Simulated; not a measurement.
# How long does CCSD(T) take for C6H5FSe?

C6H5FSe (SMILES Fc1ccc([SeH])cc1) has 13 atoms, and is taken here as neutral and with spin multiplicity 1. A run at the CCSD(T)/def2-SVP level (155 basis functions) needed 80 s, on 2 threads of an Intel Xeon at 2.7 GHz.

Neighbour distances include: C–Se 1.92 Å, C–F 1.35 Å, C–C 1.40 to 1.41 Å, Se–H 1.48 Å. Single points, run with an electronic-structure code. Hardware for each run: 2 threads of an Intel Xeon at 2.7 GHz.

| Method | Basis | Energy (hartree) | Correlation energy (hartree) | Wall time | Notes |
| --- | --- | --- | --- | --- | --- |
| MP2 | def2-TZVPP (335 functions) | −2730.97261 | −1.46285 | 23 s | 16 frozen orbitals |
| CCSD(T) | def2-SVP (155 functions) | −2730.11670 | −1.27924 | 80 s | 16 frozen orbitals |

No cost ratio is given, since the runs differ in settings.

Another geometry was used too. Neighbour distances include: C–Se 1.94 Å, C–F 1.35 Å, C–C 1.38 to 1.39 Å, Se–H 1.45 Å. Single point, computed with an electronic-structure code. Settings: def2-SVP (155 functions); no search from other starts. r²SCAN-D4 took 3.9 s on 2 threads of an Intel Xeon at 2.7 GHz. Result: energy −2732.31482 hartree, HOMO–LUMO gap 4.36 eV.

The CCSD(T)/def2-SVP run was launched with `dft run input.yaml --threads 2 --pin off --max-ram 5220MiB --events-out events.jsonl --progress --plain --runs-dir runs`.

Each time is the wall time of a single run on a shared host, where other jobs can slow it. The times of the program are those of a development build of December 2026. Unless noted, its times include a search for a lower state from other starts. Results belong to these settings; their convergence is not shown here.
